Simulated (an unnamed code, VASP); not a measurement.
What PBE cost for ReAlGe

The system is a crystal of composition ReAlGe.

Cell: 3 atoms, space group I4mm, edges of 4.665 Å, angles of 139.4°, 139.4° and 58.8°, 14.22 Å³ per atom. Single points with forces and stress, run with the unnamed code. Settings: no spin polarisation.

Method  Basis        k mesh    Gap (eV)  Pressure (GPa)  Largest force (eV/Å)  Wall time  Hardware                    Notes
PBE     PAW, 420 eV  8×8×8     0.20      4.7             0.139                 2.4 s      4 threads, Arm Neoverse N1
r²SCAN  PAW, 500 eV  12×12×12  0.25      0.0             0.002                 9.7 s      4 threads, Arm Neoverse V1  also bands on a path
HSE06   PAW, 420 eV  8×8×8     0.79      −1.5            0.088                 2.9 min    4 threads, Arm Neoverse V1  also bands on a path

No ratio to PBE is drawn for r²SCAN or HSE06, since the runs differ in hardware and settings. From PBE to HSE06 the gap goes from 0.20 to 0.79 eV.

The cell is the same as above. Single point, computed with VASP 6.6.1. Settings: plane waves to 500 eV with PAW (Al_GW, Ge_d_GW, Re_sv_GW); a 4×4×4 k mesh; no spin polarisation; G₀W₀@LDA (61 bands; screening to 120 eV; PRECFOCK = Fast). Result: gap 0.39 eV.

The 0.39 eV of G₀W₀@LDA is a quasiparticle gap; its starting point has 0.33 eV.

The starting cell is the same as above. Relaxation of cell and atoms, run with the unnamed code. Settings: plane waves to 420 eV with PAW; a 6×6×6 k mesh; no spin polarisation. HSE06 took 2.1 min on 2 threads of an Arm Neoverse V2. Result: relaxed volume 14.13 Å³/atom, gap 0.84 eV.

Starting cell: 3 atoms, space group I4mm, edges of 4.703 Å, angles of 139.4°, 139.4° and 58.8°, 14.55 Å³ per atom. Relaxations of cell and atoms, computed with the unnamed code. Settings: a 10×10×10 k mesh; no spin polarisation. Each one ran with 2 threads of an Arm Neoverse V2.

Method  Basis        Relaxed volume (Å³/atom)  Gap (eV)  Wall time
LDA     PAW, 420 eV  13.86                     0.04      19 s
r²SCAN  PAW, 500 eV  14.22                     0.26      40 s

No ratio is drawn from the two times, since the runs differ in settings.

Each step of the G₀W₀@LDA run was launched with:
    mpirun -np 1 vasp_std > vasp.out

Times are wall-clock times, each measured once on a host shared with other jobs, which makes it rough. The times of the unnamed code are those of a development build of December 2026. Gaps are read on the k mesh, which can miss the band edges. Results belong to these settings; their convergence is not shown here.
